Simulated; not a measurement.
# How long does HSE06 take for CaGa47N48?

The system is a supercell of composition CaGa47N48. A run at the HSE06 level (96 atoms, 1×1×1 shifted k mesh) finished in 83 s, on one NVIDIA H100 GPU and 11 threads of an AMD EPYC 7R13 (Zen 3). Every run below took under five minutes.

Cell: 96 atoms, edges of 9.548, 11.025 and 10.371 Å, angles of 90°, 11.37 Å³ per atom. Single points with forces, populations and analysis of states, run with an electronic-structure code. Settings: a 1×1×1 shifted k mesh; spin-polarised; symmetry off. Each one ran with one NVIDIA H100 GPU and 11 threads of an AMD EPYC 7R13 (Zen 3).

| Method | Basis | Gap (eV) | Largest force (eV/Å) | Net moment (μB) | Wall time |
| --- | --- | --- | --- | --- | --- |
| r²SCAN | PAW, 500 eV | 0.18 | 0.148 | 1.00 | 10 s |
| HSE06 | PAW, 420 eV | 0.65 | 0.566 | 1.00 | 83 s |

No ratio is drawn from the two times, since the runs differ in settings. At one k point in this cell, the results of HSE06 may be off.

Starting cell: 96 atoms, edges of 9.548, 11.025 and 10.371 Å, angles of 90°, 11.37 Å³ per atom. Its atoms' positions may differ from those above. Relaxation of the atoms, computed with an electronic-structure code. Further output: populations and analysis of states. Settings: plane waves to 420 eV with PAW; a 1×1×1 shifted k mesh; spin-polarised; symmetry off. HSE06 took 2.7 min on one NVIDIA H100 GPU and 11 threads of an AMD EPYC 7R13 (Zen 3). Result: gap 1.17 eV, net moment 1.00 μB.

At one k point in this cell, the results of HSE06 may be off.

The HSE06 (single point) run was launched with `dft run in.yaml --threads 11 --pin off --max-ram 161500MiB --runs-dir r --events-out ev --progress --plain --backend cuda --devices 0, --max-vram 75GiB`.

Each time is the wall time of a single run on a host shared with other jobs, which makes it rough. Other jobs may have used the GPU too. The program was a development build of December 2026, and later builds may differ in speed. With spin, its times can include a search for a lower state. Gaps lie between the cell's highest filled and lowest empty level on the k mesh. The results hold for the settings shown, and need not be converged.
